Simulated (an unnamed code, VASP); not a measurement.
# How long does r²SCAN take for Sr2GeTe3?

The system is a crystal of composition Sr2GeTe3. A relaxation of cell and atoms at the r²SCAN+rVV10 level (6 atoms, 6×6×4 k mesh) took 1.9 min in the unnamed code, on 2 threads of an AMD EPYC 7R13 (Zen 3).

Starting cell: 6 atoms, space group P-6m2, edges of 5.177, 5.177 and 7.988 Å, angles of 90°, 90° and 120°, 30.90 Å³ per atom. Relaxation of cell and atoms, run with the unnamed code. Settings: plane waves to 500 eV with PAW; a 6×6×4 k mesh; no spin polarisation. r²SCAN+rVV10 took 1.9 min on 2 threads of an AMD EPYC 7R13 (Zen 3). Result: relaxed volume 32.19 Å³/atom, no gap.

The cell is the same as at the start above. Single point with forces and stress, run with VASP 6.6.1. Settings: plane waves to 500 eV with PAW (Ge_d, Sr_sv, Te); a 6×6×2 k mesh; no spin polarisation; PBEsol. Result: no gap, pressure 0.1 GPa, largest force 0.006 eV/Å.

The r²SCAN+rVV10 run was launched with `dft run input.yaml --threads 2 --pin off --max-ram 29491MiB --backend cpu --events-out ev --progress --plain --runs-dir out`.

Times are wall-clock times, each measured once on a shared host, where other jobs can slow it. The times of the unnamed code are those of a development build of December 2026. Results belong to these settings; their convergence is not shown here.
